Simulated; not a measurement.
# How long does PBE0 take for CH3ClMoO3?

CH3ClMoO3 has 9 atoms, and is taken here as neutral and with spin multiplicity 3, which need not be its ground state. A run at the PBE0/def2-SVPD level (174 basis functions) needed 41 s, on 2 threads of an Intel Xeon Platinum 8259CL (Cascade Lake).

Neighbour distances: Mo–Cl 2.28 Å, Mo–O 1.67 to 1.83 Å, C–O 1.40 Å, C–H 1.10 Å. Single point, computed with an electronic-structure code. Settings: def2-SVPD (174 functions); unrestricted; core potential. PBE0 took 41 s on 2 threads of an Intel Xeon Platinum 8259CL (Cascade Lake). Result: energy −793.22167 hartree.

Another geometry was used too. Neighbour distances: Mo–Cl 2.28 Å, Mo–O 1.68 to 1.84 Å, C–O 1.41 Å, C–H 1.10 Å. Single point, computed with an electronic-structure code. Settings: def2-SVP (120 functions); unrestricted; no search from other starts; core potential. r²SCAN-D4 took 9.3 s on 2 threads of an Intel Xeon Platinum 8259CL (Cascade Lake). Result: energy −793.55027 hartree.

The PBE0/def2-SVPD run was launched with `dft run input.yaml --threads 2 --pin off --max-ram 5220MiB --events-out events.jsonl --progress --plain --runs-dir runs`.

Times are wall-clock times, each measured once on a shared host, where other jobs can slow it. The times of the program are those of a development build of December 2026. Unless noted, its times include a search for a lower state from other starts. Results belong to these settings; their convergence is not shown here.
